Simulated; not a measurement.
What PBE and r²SCAN cost for CdAs2O6

The system is a crystal of composition CdAs2O6. A relaxation of cell and atoms at the r²SCAN level (9 atoms, 6×6×6 k mesh) finished in 2.0 min, on 1 thread of an Arm Neoverse V1.

Starting cell: 9 atoms, space group P-31m, edges of 4.915, 4.915 and 4.978 Å, angles of 90°, 90° and 120°, 11.57 Å³ per atom. Relaxation of cell and atoms, run with an electronic-structure code. Settings: plane waves to 500 eV with PAW; a 6×6×6 k mesh; no spin polarisation. r²SCAN took 2.0 min on 1 thread of an Arm Neoverse V1. Result: relaxed volume 11.08 Å³/atom, gap 3.07 eV.

Starting cell: 9 atoms, space group P-31m, edges of 4.853, 4.853 and 4.895 Å, angles of 90°, 90° and 120°, 11.09 Å³ per atom. Relaxation of cell and atoms, computed with an electronic-structure code. Settings: plane waves to 420 eV with PAW; a 6×6×4 k mesh; no spin polarisation. PBE took 50 s on 1 thread of an Arm Neoverse V1. Result: relaxed volume 11.57 Å³/atom, gap 2.00 eV.

The r²SCAN run was launched with:
    dft run input.yaml --threads 1 --pin off --max-ram 2560MiB --backend cpu --events-out ev --progress --plain --runs-dir out

Times are wall-clock times, each measured once on a host shared with other jobs, which makes it rough. The program was a development build of December 2026, and later builds may differ in speed. Gaps are read on the k mesh, which can miss the band edges. Results belong to these settings; their convergence is not shown here.
